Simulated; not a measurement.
# Timings for InBSiH6O: HF and r²SCAN

InBSiH6O has 10 atoms, and is taken here as neutral and with spin multiplicity 1. A run at the r²SCAN-D4/def2-SVP level (102 basis functions) took 1.3 s, on 2 threads of an Intel Xeon Platinum 8488C (Sapphire Rapids). Every run below took under ten seconds.

Neighbour distances: In–O 2.03 Å, Si–O 1.60 Å, Si–H 1.47 Å, B–H 1.17 Å. No bond of normal length joins BH3 and InSiH3O, which come within 2.87 Å. Single points, computed with an electronic-structure code. Each run used 2 threads of an Intel Xeon Platinum 8488C (Sapphire Rapids).
- r²SCAN-D4 (def2-SVP, 102 functions; no search from other starts; core potential): 1.3 s; energy −583.13459 hartree, HOMO–LUMO gap 3.26 eV
- HF (STO-3G, 52 functions): 0.40 s; energy −6070.14273 hartree

No ratio is drawn from the two times, since the runs differ in settings.

The r²SCAN-D4/def2-SVP run was launched with `dft run input.yaml --threads 2 --pin off --max-ram 4350MiB --events-out events.jsonl --progress --plain --runs-dir runs`.

Times are wall-clock times, each measured once on a host shared with other jobs, which makes it rough. The program was a development build of December 2026, and later builds may differ in speed. Unless noted, its times include a search for a lower state from other starts. Results belong to these settings; their convergence is not shown here.
